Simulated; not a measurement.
# Timings for Ga2Al2As4: PBE, PBE0 and more

Ga2Al2As4 has 8 atoms, and is taken here as neutral and with spin multiplicity 1. A run at the PBE0-D4/def2-TZVP level (362 basis functions) finished in 57 s, on 4 threads of an Intel Xeon at 2.5 GHz, building on an earlier run. Every run below took under a minute.

Neighbour distances: Ga–As 2.32 Å, Al–As 2.33 Å, Ga–Al 2.89 Å. Single points, computed with an electronic-structure code. Settings: def2-TZVP (362 functions); no search from other starts; started from an earlier run. Each run used 4 threads of an Intel Xeon at 2.5 GHz.

| Method | Energy (hartree) | HOMO–LUMO gap (eV) | Wall time | Notes |
| --- | --- | --- | --- | --- |
| PBE-D4 | −13276.16074 | 1.67 | 22 s | also forces |
| r²SCAN-D4 | −13278.21660 | 1.87 | 36 s |  |
| PBE0-D4 | −13276.51778 | 2.97 | 57 s |  |

No ratio to PBE-D4 is drawn for r²SCAN-D4 or PBE0-D4, since the runs differ in settings.

The PBE0-D4 run was launched with `dft run in.yaml --threads 4 --pin off --events-out ev --progress --plain --max-ram 6963MiB`.

Each time is the wall time of a single run on a host shared with other jobs, which makes it rough. The times of the program are those of a development build of December 2026. Results belong to these settings; their convergence is not shown here.
